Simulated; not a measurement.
# What PBE and CCSD(T) cost for CH5BFNSi

CH5BFNSi has 10 atoms, and is taken here as neutral and with spin multiplicity 1. A run at the CCSD(T)/def2-TZVPP level (236 basis functions) took 97 s, on 4 threads of an Arm Neoverse V1. Every run below took under five minutes.

Neighbour distances include: Si–N 1.86 Å, Si–C 2.33 Å, B–Si 2.03 Å, C–F 1.31 Å. Single points, run with an electronic-structure code. Each run used 4 threads of an Arm Neoverse V1.

| Method | Basis | Energy (hartree) | Correlation energy (hartree) | HOMO–LUMO gap (eV) | Dipole (D) | Wall time | Notes |
| --- | --- | --- | --- | --- | --- | --- | --- |
| PBE-D4 | def2-TZVPP (236 functions) | −509.74107 | – | 4.14 | 3.32 | 2.2 s | also forces |
| r²SCAN-D4 | def2-TZVPP (236 functions) | −509.99889 | – | 4.58 | 3.36 | 4.1 s | also forces |
| B3LYP-D4 | def2-TZVPP (236 functions) | −510.17459 | – | 5.87 | 3.37 | 4.9 s | also forces |
| PBE0-D4 | def2-TZVPP (236 functions) | −509.77810 | – | 6.34 | – | 2.8 s |  |
| ωB97X-V | def2-TZVPP (236 functions) | −510.02092 | – | 10.98 | – | 7.0 s |  |
| B2PLYP | def2-TZVPP (236 functions) | −509.85275 | – | – | – | 4.6 s | 9 frozen orbitals |
| MP2 | def2-QZVPP (448 functions) | −509.28191 | −0.90395 | – | – | 17 s | 9 frozen orbitals |
| CCSD(T) | def2-TZVPP (236 functions) | −509.27263 | −0.91317 | – | – | 97 s | 9 frozen orbitals |

On like hardware and at like settings, r²SCAN-D4/def2-TZVPP took about 1.9 times as long as PBE-D4/def2-TZVPP, and B3LYP-D4/def2-TZVPP about 2.2 times. No ratio to PBE-D4/def2-TZVPP is drawn for the other higher levels, since the runs differ in settings.

The CCSD(T)/def2-TZVPP run was launched with `dft run in.yaml --threads 4 --pin off --events-out ev --progress --plain --max-ram 10444MiB`.

Times are wall-clock times, each measured once on a shared host, where other jobs can slow it. The program was a development build of December 2026, and later builds may differ in speed. Unless noted, its times include a search for a lower state from other starts. The results hold for the settings shown, and need not be converged.
